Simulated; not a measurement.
How long does RPA@PBE take for C8H7F13O3Si?

C8H7F13O3Si (SMILES O[Si](O)(O)CCC(F)(F)C(F)(F)C(F)(F)C(F)(F)C(F)(F)C(F)(F)F) has 32 atoms, and is taken here as neutral and with spin multiplicity 1. A run at the RPA@PBE/def2-SVP level (389 basis functions) needed 7.5 s, on one NVIDIA H100 GPU and 2 threads of an AMD EPYC 7R13 (Zen 3), building on an earlier run. Every run below took under a minute.

Neighbour distances include: Si–O 1.67 to 1.68 Å, Si–C 1.89 Å, C–F 1.34 to 1.38 Å, C–C 1.52 to 1.57 Å. Single points, run with an electronic-structure code. Settings: no search from other starts. Hardware for each run: one NVIDIA H100 GPU and 2 threads of an AMD EPYC 7R13 (Zen 3).

Method     Basis                      Energy (hartree)  Correlation energy (hartree)  HOMO–LUMO gap (eV)  Dipole (D)  Wall time  Notes
PBE-D4     def2-SVP (389 functions)   −2118.93204       –                             5.93                –           8.0 s      started from an earlier run
r²SCAN-D4  def2-TZVP (823 functions)  −2122.36892       –                             6.61                1.07        8.5 s      density fitting; started from an earlier run; also forces
HF         6-31G (243 functions)      −2112.66405       –                             16.32               –           7.5 s
B3LYP-D4   6-31G (243 functions)      −2121.80235       –                             7.83                –           5.5 s
HSE06-D4   def2-TZVP (823 functions)  −2121.16688       –                             7.84                –           8.0 s      density fitting; started from an earlier run
PBE0-D4    def2-SVP (389 functions)   −2118.96168       –                             8.68                –           9.5 s      started from an earlier run
B2PLYP     def2-TZVP (823 functions)  −2121.95065       –                             –                   –           11 s       29 frozen orbitals; density fitting; started from an earlier run
MP2        def2-SVP (389 functions)   −2115.93086       −4.09939                      –                   –           7.5 s      29 frozen orbitals; started from an earlier run
RPA@PBE    def2-SVP (389 functions)   −2117.63645       −6.05389                      –                   –           7.5 s      29 frozen orbitals; started from an earlier run

No ratio to PBE-D4/def2-SVP is drawn for the higher levels, because of different settings or a start from an earlier run.

The RPA@PBE/def2-SVP run was launched with:
    dft run in.yaml --threads 2 --pin off --events-out ev --progress --plain --max-ram 32768MiB --backend cuda --devices 0, --max-vram 18GiB

Times are wall-clock times, each measured once on a shared host, where other jobs can slow it. Other jobs may have used the GPU too. The times of the program are those of a development build of December 2026. Results belong to these settings; their convergence is not shown here.
